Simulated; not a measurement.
The cost of calculations on HfH2O2Br2

HfH2O2Br2 has 7 atoms, and is taken here with a charge of −1 and with spin multiplicity 2. A run at the PBE0/def2-TZVPD level (255 basis functions) took 39 s, on 2 threads of an Arm Neoverse V1. Every run below took under five minutes.

Neighbour distances: Hf–Br 2.51 Å, Hf–O 1.89 Å, O–H 0.95 Å. Single point with forces, run with an electronic-structure code. Settings: def2-TZVPP (242 functions); unrestricted; core potential. B3LYP5 took 2.0 min on 4 threads of an Arm Neoverse V2. Result: energy −5347.99482 hartree.

Another geometry was used too. Neighbour distances: Hf–Br 2.51 Å, Hf–O 1.90 Å, O–H 0.96 Å. Single point, run with an electronic-structure code. Settings: def2-TZVPD (255 functions); unrestricted; no search from other starts; core potential. PBE0 took 39 s on 2 threads of an Arm Neoverse V1. Result: energy −5347.57982 hartree.

The PBE0/def2-TZVPD run was launched with:
    dft run input.yaml --threads 2 --pin off --max-ram 6090MiB --events-out events.jsonl --progress --plain --runs-dir runs

Each time is the wall time of a single run on a shared host, where other jobs can slow it. The times of the program are those of a development build of December 2026. Unless noted, its times include a search for a lower state from other starts. The results hold for the settings shown, and need not be converged.
